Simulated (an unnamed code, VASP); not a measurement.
# Timings for MgZn3Te4: PBE, HSE06 and more

The system is a crystal of composition MgZn3Te4. A run at the HSE06 level (8 atoms, 6×6×2 k mesh) finished in 11 min in the unnamed code, on 4 threads of an Arm Neoverse N1.

Cell: 8 atoms, space group P3m1, edges of 4.368, 4.368 and 14.453 Å, angles of 90°, 90° and 120°, 29.85 Å³ per atom. Single points with forces, stress and bands on a path, run with the unnamed code. Settings: no spin polarisation. Hardware for each run: 4 threads of an Arm Neoverse N1.
- PBE (plane waves to 420 eV with PAW; 12×12×2 mesh): 65 s; gap 1.30 eV, pressure 1.2 GPa, largest force 0.043 eV/Å
- r²SCAN (plane waves to 500 eV with PAW; 12×12×2 mesh): 75 s; gap 1.84 eV, pressure 0.0 GPa, largest force 0.003 eV/Å
- HSE06 (plane waves to 420 eV with PAW; 6×6×2 mesh; also fields on a grid): 11 min; gap 2.26 eV, pressure 0.5 GPa, largest force 0.066 eV/Å
- PBE0 (plane waves to 420 eV with PAW; 6×6×2 mesh): 11 min; gap 2.87 eV, pressure 0.4 GPa, largest force 0.056 eV/Å

No ratio to PBE is drawn for r²SCAN, HSE06 or PBE0, since the runs differ in settings.

Starting cell: 8 atoms, space group P3m1, edges of 4.413, 4.413 and 14.579 Å, angles of 90°, 90° and 120°, 30.73 Å³ per atom. Relaxation of cell and atoms, run with VASP 6.6.1. Settings: plane waves to 660 eV with PAW (Mg, Te, Zn); a 6×6×2 k mesh; no spin polarisation. r²SCAN result: relaxed volume 29.84 Å³/atom, gap 1.84 eV.

r²SCAN includes a first relaxation with PBE.

The HSE06 run was launched with `dft run input.yaml --threads 4 --pin off --max-ram 5529MiB --backend cpu --events-out ev --progress --plain --runs-dir out`.

Each time is the wall time of a single run on a host shared with other jobs, which makes it rough. The unnamed code was a development build of December 2026, and later builds may differ in speed. Gaps are read on the k mesh, which can miss the band edges. Results belong to these settings; their convergence is not shown here.
